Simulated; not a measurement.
The cost of calculations on C2H8AlBO

C2H8AlBO (SMILES B[CH2][Al]([CH3])[OH]) has 13 atoms, and is taken here as neutral and with spin multiplicity 1. A run at the CCSD(T)/def2-SVP level (114 basis functions) needed 9.3 s, on 2 threads of an Intel Xeon Platinum 8259CL (Cascade Lake). Every run below took under ten seconds.

Neighbour distances include: Al–O 1.71 Å, Al–C 1.94 to 1.99 Å, B–C 1.51 Å, O–H 0.96 Å. Single points, run with an electronic-structure code. Hardware for each run: 2 threads of an Intel Xeon Platinum 8259CL (Cascade Lake).

Method   Basis                       Energy (hartree)  Correlation energy (hartree)  Wall time  Notes
MP2      def2-TZVPP (278 functions)  −422.78583        −0.78131                      7.5 s      9 frozen orbitals
CCSD(T)  def2-SVP (114 functions)    −422.40812        −0.70138                      9.3 s      9 frozen orbitals

No ratio is drawn from the two times, since the runs differ in settings.

Another geometry was used too. Neighbour distances include: Al–O 1.64 Å, Al–C 1.99 to 2.03 Å, B–C 1.53 Å, O–H 0.95 Å. Single point, run with an electronic-structure code. Settings: def2-SVP (114 functions); no search from other starts. r²SCAN-D4 took 2.0 s on 2 threads of an Intel Xeon Platinum 8259CL (Cascade Lake). Result: energy −423.23311 hartree, HOMO–LUMO gap 4.61 eV.

The CCSD(T)/def2-SVP run was launched with:
    dft run input.yaml --threads 2 --pin off --max-ram 5220MiB --events-out events.jsonl --progress --plain --runs-dir runs

Each time is the wall time of a single run on a shared host, where other jobs can slow it. The program was a development build of December 2026, and later builds may differ in speed. Unless noted, its times include a search for a lower state from other starts. Results belong to these settings; their convergence is not shown here.
